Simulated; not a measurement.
# How long does r²SCAN take for Al2GeH5F?

Al2GeH5F has 9 atoms, and is taken here as neutral and with spin multiplicity 1. A run at the r²SCAN-D4/def2-SVP level (107 basis functions) needed 2.3 s, on 2 threads of an Arm Neoverse V1. Every run below took under ten seconds.

Neighbour distances include: Al–Ge 2.56 Å, Al–Al 2.56 Å, Al–F 1.66 Å, Ge–H 1.62 to 1.85 Å. Single points, computed with an electronic-structure code. Each run used 2 threads of an Arm Neoverse V1.

| Method | Basis | Energy (hartree) | Wall time | Notes |
| --- | --- | --- | --- | --- |
| r²SCAN-D4 | def2-SVP (107 functions) | −2664.09864 | 2.3 s | no search from other starts |
| HF | STO-3G (46 functions) | −2630.59630 | 0.24 s |  |

No ratio is drawn from the two times, since the runs differ in settings.

The r²SCAN-D4/def2-SVP run was launched with `dft run input.yaml --threads 2 --pin off --max-ram 4350MiB --events-out events.jsonl --progress --plain --runs-dir runs`.

Times are wall-clock times, each measured once on a shared host, where other jobs can slow it. The program was a development build of December 2026, and later builds may differ in speed. Unless noted, its times include a search for a lower state from other starts. The results hold for the settings shown, and need not be converged.
